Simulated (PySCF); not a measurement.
# C10H15N at 2 levels of theory: results, times and hardware

C10H15N (SMILES CCN(CC)c1ccccc1) has 26 atoms, and is taken here as neutral and with spin multiplicity 1. An NMR calculation at the PBE0/pcSseg-1 level (262 basis functions) finished in 63 s in PySCF, on 2 threads of an Intel Xeon Platinum 8259CL (Cascade Lake).

Neighbour distances: C–N 1.38 to 1.44 Å, C–C 1.39 to 1.52 Å, C–H 1.09 to 1.10 Å. NMR calculation with field gradients and fields on a grid, run with PySCF 2.14.0 (with in-house routines). Settings: pcSseg-1 (262 functions); density fitting. PBE0 took 63 s on 2 threads of an Intel Xeon Platinum 8259CL (Cascade Lake). Result: mean C shielding 96.7 ppm, mean H shielding 27.72 ppm, HOMO–LUMO gap 5.48 eV.

Another geometry was used too. Neighbour distances: C–N 1.38 to 1.45 Å, C–C 1.38 to 1.53 Å, C–H 1.08 to 1.10 Å. NMR calculation, run with PySCF 2.14.0 (with in-house routines). Settings: 6-31G* (184 functions); density fitting. KT3 took 64 s on 1 thread of an Arm Neoverse V1. Result: mean C shielding 114.6 ppm, mean H shielding 28.91 ppm, HOMO–LUMO gap 3.92 eV.

Each time is the wall time of a single run on a shared host, where other jobs can slow it. Results belong to these settings; their convergence is not shown here.
